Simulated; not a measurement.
# Ga2SiNH2Cl: results and run times by method

Ga2SiNH2Cl has 7 atoms, and is taken here as neutral and with spin multiplicity 1. A run at the r²SCAN-D4/def2-SVP level (124 basis functions) took 1.4 s, on 2 threads of an Intel Xeon 6975P-C (Granite Rapids).

Neighbour distances: Ga–Cl 2.43 to 2.52 Å, Ga–Si 2.90 Å, Si–N 1.63 Å, N–H 1.01 Å. No bond of normal length joins Ga2SiNHCl and H, which come within 2.41 Å. Single points, computed with an electronic-structure code. Each run used 2 threads of an Intel Xeon 6975P-C (Granite Rapids).
- r²SCAN-D4 (def2-SVP, 124 functions; no search from other starts): 1.4 s; energy −4654.50635 hartree, HOMO–LUMO gap 2.67 eV
- HF (STO-3G, 61 functions): 2.7 s; energy −4596.64344 hartree

No cost ratio is given, since the runs differ in settings.

The r²SCAN-D4/def2-SVP run was launched with `dft run input.yaml --threads 2 --pin off --max-ram 4350MiB --events-out events.jsonl --progress --plain --runs-dir runs`.

Each time is the wall time of a single run on a host shared with other jobs, which makes it rough. The program was a development build of December 2026, and later builds may differ in speed. Unless noted, its times include a search for a lower state from other starts. Results belong to these settings; their convergence is not shown here.
